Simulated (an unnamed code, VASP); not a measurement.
# In6Al2Sb2As6 at 2 levels of theory: results, times and hardware

The system is an interface cell of composition In6Al2Sb2As6. A run at the HSE06 level (16 atoms, 4×3×1 k mesh) finished in 29 min in VASP, with 4 MPI ranks on an Intel Xeon Platinum 8559C (Emerald Rapids).

Cell: 16 atoms, edges of 4.304, 6.087 and 17.269 Å, angles of 90°. Single points with forces and stress, run with VASP 6.6.1. Settings: plane waves to 400 eV with PAW (Al, As, In_d, Sb); no spin polarisation.

| Method | k mesh | Gap (eV) | Largest force (eV/Å) | Wall time | Hardware | Notes |
| --- | --- | --- | --- | --- | --- | --- |
| PBEsol | 6×4×2 | 0.01 | 0.018 | 8.4 min | 1 MPI rank, Intel Xeon |  |
| HSE06 | 4×3×1 | 0.71 | 0.078 | 29 min | 4 MPI ranks, Intel Xeon Platinum 8559C (Emerald Rapids) | PRECFOCK = Fast |

No ratio is drawn from the two times, since the runs differ in hardware and settings. The time of HSE06 includes a first step with PBE, which took 53 s.

The cell is the same as above. Single point with forces, populations and analysis of states, computed with the unnamed code. Settings: plane waves to 420 eV with PAW; a 4×3×1 k mesh; no spin polarisation; HSE06. Result: gap 0.70 eV, largest force 0.066 eV/Å.

Each step of the HSE06 (VASP) run was launched with `mpirun -np 4 vasp_std > vasp.out`.

Each time is the wall time of a single run on a shared host, where other jobs can slow it. The unnamed code was a development build of December 2026. Gaps lie between the cell's highest filled and lowest empty level on the k mesh. Results belong to these settings; their convergence is not shown here.
